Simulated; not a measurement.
What HF and r²SCAN cost for AlSiPH5

AlSiPH5 (SMILES [AlH2][PH2+][SiH]) has 8 atoms, and is taken here with a charge of +1 and with spin multiplicity 1. A run at the r²SCAN-D4/def2-SVP level (79 basis functions) needed 3.9 s, on 1 thread of an Intel Xeon at 2.5 GHz (Skylake/Cascade Lake). Every run below took under ten seconds.

Neighbour distances include: Si–P 2.32 Å, Al–P 2.39 Å, P–H 1.39 to 1.40 Å, Si–H 1.49 Å. Single points, run with an electronic-structure code. Hardware for each run: 1 thread of an Intel Xeon at 2.5 GHz (Skylake/Cascade Lake).

Method     Basis                    Energy (hartree)  HOMO–LUMO gap (eV)  Wall time  Notes
r²SCAN-D4  def2-SVP (79 functions)  −875.56255        2.18                3.9 s      no search from other starts
HF         STO-3G (32 functions)    −864.23252        –                   0.49 s

No cost ratio is given, since the runs differ in settings.

The r²SCAN-D4/def2-SVP run was launched with:
    dft run input.yaml --threads 1 --pin off --max-ram 2610MiB --events-out events.jsonl --progress --plain --runs-dir runs

Each time is the wall time of a single run on a host shared with other jobs, which makes it rough. The times of the program are those of a development build of December 2026. Unless noted, its times include a search for a lower state from other starts. The results hold for the settings shown, and need not be converged.
